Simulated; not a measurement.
# CuSiH2SF at 2 levels of theory: results, times and hardware

CuSiH2SF has 6 atoms, and is taken here with a charge of +1 and with spin multiplicity 2. A run at the r²SCAN-D4/def2-SVP level (91 basis functions) took 5.1 s, on 2 threads of an Arm Neoverse V1. Every run below took under a minute.

Neighbour distances: Cu–S 2.38 Å, Si–F 1.58 Å, Cu–H 1.62 Å, S–H 1.33 Å. No bond of normal length joins CuH2S and SiF, which come within 2.16 Å. Single points, run with an electronic-structure code. Settings: unrestricted. Hardware for each run: 2 threads of an Arm Neoverse V1.

| Method | Basis | Energy (hartree) | Wall time | Notes |
| --- | --- | --- | --- | --- |
| r²SCAN-D4 | def2-SVP (91 functions) | −2428.32777 | 5.1 s | no search from other starts |
| HF | STO-3G (43 functions) | −2398.27888 | 11 s |  |

No ratio is drawn from the two times, since the runs differ in settings. ⟨S²⟩ of the unrestricted determinant reaches 1.82, against 0.75 for a pure spin state.

The r²SCAN-D4/def2-SVP run was launched with `dft run input.yaml --threads 2 --pin off --max-ram 4350MiB --events-out events.jsonl --progress --plain --runs-dir runs`.

Times are wall-clock times, each measured once on a host shared with other jobs, which makes it rough. The program was a development build of December 2026, and later builds may differ in speed. Unless noted, its times include a search for a lower state from other starts. Results belong to these settings; their convergence is not shown here.
